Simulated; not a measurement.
AlGe at 14 levels of theory: results, times and hardware

AlGe has 2 atoms, and is taken here with a charge of +1 and with spin multiplicity 5, which need not be its ground state. A run at the full CI/cc-pVDZ level (45 basis functions) took 48 s, on 1 thread of an Arm Neoverse N1.

Neighbour distances: Al–Ge 2.47 Å. Single points, computed with an electronic-structure code.

Method         Basis                   Energy (hartree)  Correlation energy (hartree)  Wall time  Hardware                   Notes
PBE            cc-pVTZ (77 functions)  −2318.60928       –                             2.2 s      1 thread, Arm Neoverse V1  unrestricted
revPBE         cc-pVTZ (77 functions)  −2318.85499       –                             2.3 s      1 thread, Arm Neoverse V1  unrestricted
r²SCAN         cc-pVTZ (77 functions)  −2319.02717       –                             6.5 s      1 thread, Arm Neoverse V1  unrestricted
HF             cc-pVTZ (77 functions)  −2316.99157       –                             3.1 s      1 thread, Arm Neoverse V1  unrestricted
B3LYP          cc-pVTZ (77 functions)  −2319.11471       –                             3.3 s      1 thread, Arm Neoverse V1  unrestricted
PBE0           cc-pVTZ (77 functions)  −2318.68372       –                             3.3 s      1 thread, Arm Neoverse V1  unrestricted
ωB97M-V        cc-pVTZ (77 functions)  −2318.91909       –                             15 s       1 thread, Arm Neoverse V1  unrestricted
B2PLYP         cc-pVTZ (77 functions)  −2318.52809       –                             4.8 s      1 thread, Arm Neoverse V1  19 frozen orbitals; unrestricted
MP2            cc-pVDZ (45 functions)  −2316.97844       −0.06505                      1.2 s      1 thread, Arm Neoverse V1  19 frozen orbitals; unrestricted
RPA@PBE        cc-pVTZ (77 functions)  −2317.16225       −0.19884                      4.2 s      1 thread, Arm Neoverse V1  19 frozen orbitals; unrestricted
MRCISD+Q(6,7)  cc-pVDZ (45 functions)  −2317.00281       –                             4.5 s      1 thread, Arm Neoverse N1  frozen core; restricted open-shell
CCSD(T)        cc-pVTZ (77 functions)  −2317.09417       −0.10260                      8.5 s      1 thread, Arm Neoverse V1  19 frozen orbitals; unrestricted
CCSDT(Q)       cc-pVTZ (77 functions)  −2317.09593       −0.10436                      34 s       1 thread, Arm Neoverse V1  19 frozen orbitals; unrestricted
full CI        cc-pVDZ (45 functions)  −2317.00260       –                             48 s       1 thread, Arm Neoverse N1  19 frozen orbitals; restricted open-shell

No ratio to PBE/cc-pVTZ is drawn for the higher levels, because of different hardware or settings or searches for a lower state. CCSDT(Q)/cc-pVTZ lies 1.76 millihartree below CCSD(T)/cc-pVTZ.

The full CI/cc-pVDZ run was launched with:
    dft run in.yaml --threads 1 --pin off --events-out ev --progress --plain --max-ram 2393MiB

Times are wall-clock times, each measured once on a host shared with other jobs, which makes it rough. The program was a development build of December 2026, and later builds may differ in speed. Unless noted, its times include a search for a lower state from other starts. Results belong to these settings; their convergence is not shown here.
